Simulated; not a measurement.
# How long does r²SCAN take for LiTiH6O2F6?

The system is a crystal of composition LiTiH6O2F6. A run at the r²SCAN level (16 atoms, 5×5×4 k mesh) took 4.6 min, on 1 thread of an Arm Neoverse V2. Every run below took under five minutes.

Cell: 16 atoms, space group C2, edges of 5.899, 5.899 and 5.647 Å, angles of 90.6°, 90.6° and 61.6°, 10.80 Å³ per atom. Single points with forces, stress, populations and field gradients, computed with an electronic-structure code. Settings: a 5×5×4 k mesh; spin-polarised. Each one ran with 1 thread of an Arm Neoverse V2.
- PBE (plane waves to 420 eV with PAW; also fields on a grid): 2.5 min; gap 0.29 eV, pressure 0.2 GPa, largest force 0.097 eV/Å, net moment 1.00 μB
- r²SCAN (plane waves to 500 eV with PAW): 4.6 min; gap 0.89 eV, pressure −2.6 GPa, largest force 0.421 eV/Å, net moment 1.00 μB

No cost ratio is given, since the runs differ in settings.

The r²SCAN run was launched with `dft run input.yaml --threads 1 --pin off --max-ram 3072MiB --backend cpu --events-out ev --progress --plain --runs-dir out`.

Each time is the wall time of a single run on a host shared with other jobs, which makes it rough. The program was a development build of December 2026, and later builds may differ in speed. With spin, its times can include a search for a lower state. Gaps are read on the k mesh, which can miss the band edges. The results hold for the settings shown, and need not be converged.
